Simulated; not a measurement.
# Timings for CP: PBE, HSE06 and more

The system is a crystal of composition CP. A run at the HSE06 level (8 atoms, 4×4×8 k mesh) needed 19 min, on 1 thread of an Intel Xeon Platinum 8488C (Sapphire Rapids).

Cell: 8 atoms, space group Pnnm, edges of 4.948, 6.669 and 2.925 Å, angles of 90°, 12.06 Å³ per atom. Single points, computed with an electronic-structure code. Settings: no spin polarisation. Each run used 1 thread of an Intel Xeon Platinum 8488C (Sapphire Rapids).

| Method | Basis | k mesh | Gap (eV) | Pressure (GPa) | Largest force (eV/Å) | Wall time | Notes |
| --- | --- | --- | --- | --- | --- | --- | --- |
| PBE | PAW, 420 eV | 6×4×10 | 0.82 | – | – | 11 s | started from an earlier run; also analysis of states |
| r²SCAN | PAW, 500 eV | 6×4×10 | 1.07 | – | – | 19 s | started from an earlier run; also analysis of states |
| HSE06 | PAW, 420 eV | 4×4×8 | 1.64 | −5.2 | 0.056 | 19 min | also forces, stress, bands on a path, DOS, populations and fields on a grid |

No ratio to PBE is drawn for r²SCAN or HSE06, since the runs differ in settings.

The HSE06 run was launched with `dft run input.yaml --threads 1 --pin off --max-ram 2560MiB --backend cpu --events-out ev --progress --plain --runs-dir out`.

Times are wall-clock times, each measured once on a shared host, where other jobs can slow it. The program was a development build of December 2026, and later builds may differ in speed. Gaps are read on the k mesh, which can miss the band edges. Results belong to these settings; their convergence is not shown here.
